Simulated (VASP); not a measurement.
# How long does r²SCAN take for Zr12C14?

The system is an interface cell of composition Zr12C14. A run at the r²SCAN level (26 atoms, 4×4×1 k mesh) needed 1.8 h in VASP, with 1 MPI rank on an Intel Xeon.

Cell: 26 atoms, edges of 6.500, 6.500 and 21.991 Å, angles of 90°, 90° and 120°. Single point with forces, stress and fields on a grid, computed with VASP 6.6.1. Settings: plane waves to 520 eV with PAW (C, Zr_sv); a 4×4×1 k mesh; no spin polarisation. PBEsol-D4 took 26 min with 1 MPI rank on an Intel Xeon. Result: no gap, largest force 0.106 eV/Å.

Another structure of this composition: 26 atoms, edges of 6.497, 6.497 and 22.083 Å, angles of 90°, 90° and 120°. Single point with forces, stress and fields on a grid, computed with VASP 6.6.1. Settings: plane waves to 580 eV with PAW (C, Zr_sv); a 4×4×1 k mesh; no spin polarisation. r²SCAN took 1.8 h with 1 MPI rank on an Intel Xeon. Result: no gap, largest force 0.156 eV/Å.

The time of r²SCAN includes a first step with PBE, which took 37 min.

Each step of the r²SCAN run was launched with `mpirun -np 1 vasp_std > vasp.out`.

Each time is the wall time of a single run on a host shared with other jobs, which makes it rough. The results hold for the settings shown, and need not be converged.
